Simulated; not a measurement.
# What HF and r²SCAN cost for SiPHO2

SiPHO2 (SMILES O=[Si]=[PH]=O) has 5 atoms, and is taken here as neutral and with spin multiplicity 1. A run at the r²SCAN-D4/def2-SVP level (69 basis functions) took 1.7 s, on 1 thread of an Arm Neoverse V2.

Neighbour distances: Si–P 2.28 Å, P–O 1.46 Å, Si–O 1.50 Å, P–H 1.46 Å. Single points, computed with an electronic-structure code. Each run used 1 thread of an Arm Neoverse V2.

| Method | Basis | Energy (hartree) | Wall time | Notes |
| --- | --- | --- | --- | --- |
| r²SCAN-D4 | def2-SVP (69 functions) | −781.40443 | 1.7 s | no search from other starts |
| HF | STO-3G (29 functions) | −770.60578 | 0.14 s |  |

No ratio is drawn from the two times, since the runs differ in settings.

The r²SCAN-D4/def2-SVP run was launched with `dft run input.yaml --threads 1 --pin off --max-ram 2610MiB --events-out events.jsonl --progress --plain --runs-dir runs`.

Each time is the wall time of a single run on a host shared with other jobs, which makes it rough. The program was a development build of December 2026, and later builds may differ in speed. Unless noted, its times include a search for a lower state from other starts. Results belong to these settings; their convergence is not shown here.
